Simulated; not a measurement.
# What PBE and RPA@PBE cost for NaPt3

NaPt3 has 4 atoms, and is taken here with a charge of +1 and with spin multiplicity 5, which need not be its ground state. A run at the RPA@PBE/def2-TZVP level (152 basis functions) took 10 s, on 4 threads of an AMD EPYC 7B13 (Zen 3), building on an earlier run. Every run below took under a minute.

Neighbour distances: Pt–Pt 2.50 to 2.53 Å, Na–Pt 2.99 to 3.19 Å. Single points, run with an electronic-structure code. Settings: def2-TZVP (152 functions); unrestricted; no search from other starts; core potential; started from an earlier run. Each one ran with 4 threads of an AMD EPYC 7B13 (Zen 3).

| Method | Energy (hartree) | Correlation energy (hartree) | Wall time | Notes |
| --- | --- | --- | --- | --- |
| LDA | −518.76509 | – | 5.0 s |  |
| PBE-D4 | −520.14585 | – | 10 s |  |
| r²SCAN-D4 | −520.24424 | – | 8.5 s |  |
| B3LYP-D4 | −520.24209 | – | 16 s |  |
| PBE0-D4 | −519.97010 | – | 15 s |  |
| r²SCAN0-D4 | −520.01974 | – | 29 s |  |
| RPA@PBE | −518.75845 | −1.98505 | 10 s | 1 frozen orbital |

No ratio to PBE-D4 is drawn for the higher levels, because of a start from an earlier run.

The RPA@PBE run was launched with `dft run in.yaml --threads 4 --pin off --events-out ev --progress --plain --max-ram 3916MiB`.

Times are wall-clock times, each measured once on a shared host, where other jobs can slow it. The program was a development build of December 2026, and later builds may differ in speed. Results belong to these settings; their convergence is not shown here.
